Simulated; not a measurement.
# The cost of calculations on TiNF

The system is a crystal of composition TiNF. A run at the HSE06 level (6 atoms, 6×4×4 k mesh) finished in 59 s, on 4 threads of an Arm Neoverse V2. Every run below took under five minutes.

Cell: 6 atoms, space group Pmmn, edges of 3.049, 3.927 and 5.691 Å, angles of 90°, 11.36 Å³ per atom. Single points with forces and stress, computed with an electronic-structure code. Settings: no spin polarisation.

| Method | Basis | k mesh | Gap (eV) | Pressure (GPa) | Largest force (eV/Å) | Wall time | Hardware | Notes |
| --- | --- | --- | --- | --- | --- | --- | --- | --- |
| PBE | PAW, 420 eV | 6×4×4 | 0.67 | 4.9 | 0.164 | 3.6 s | 4 threads, Intel Xeon at 2.5 GHz (Skylake/Cascade Lake) |  |
| r²SCAN | PAW, 500 eV | 8×6×4 | 0.93 | 1.2 | 0.029 | 5.3 s | 4 threads, Arm Neoverse V2 | also bands on a path |
| HF | PAW, 420 eV | 6×4×4 | 9.49 | 2.3 | 0.420 | 69 s | 4 threads, Arm Neoverse V2 | also bands on a path and fields on a grid |
| HSE06 | PAW, 420 eV | 6×4×4 | 1.71 | −0.7 | 0.221 | 59 s | 4 threads, Arm Neoverse V2 | also bands on a path |
| PBE0 | PAW, 420 eV | 6×4×4 | 2.39 | −0.8 | 0.228 | 59 s | 4 threads, Arm Neoverse V2 | also bands on a path |

No ratio to PBE is drawn for r²SCAN, HSE06 or PBE0, since the runs differ in hardware and settings. The gap is 1.04 eV wider with HSE06 than with PBE.

Starting cell: 6 atoms, space group Pmmn, edges of 3.053, 3.934 and 5.776 Å, angles of 90°, 11.56 Å³ per atom. Relaxations of cell and atoms, run with an electronic-structure code. Settings: an 8×6×4 k mesh; no spin polarisation. Hardware for each run: 4 threads of an Arm Neoverse V2.

| Method | Basis | Relaxed volume (Å³/atom) | Gap (eV) | Wall time | Notes |
| --- | --- | --- | --- | --- | --- |
| PBE-D4 | PAW, 420 eV | 11.79 | 0.68 | 17 s | also fields on a grid |
| r²SCAN+rVV10 | PAW, 500 eV | 11.36 | 0.93 | 23 s |  |

No cost ratio is given, since the runs differ in settings.

The HSE06 run was launched with `dft run input.yaml --threads 4 --pin off --max-ram 5529MiB --backend cpu --events-out ev --progress --plain --runs-dir out`.

Each time is the wall time of a single run on a shared host, where other jobs can slow it. The program was a development build of December 2026, and later builds may differ in speed. Gaps are read on the k mesh, which can miss the band edges. Results belong to these settings; their convergence is not shown here.
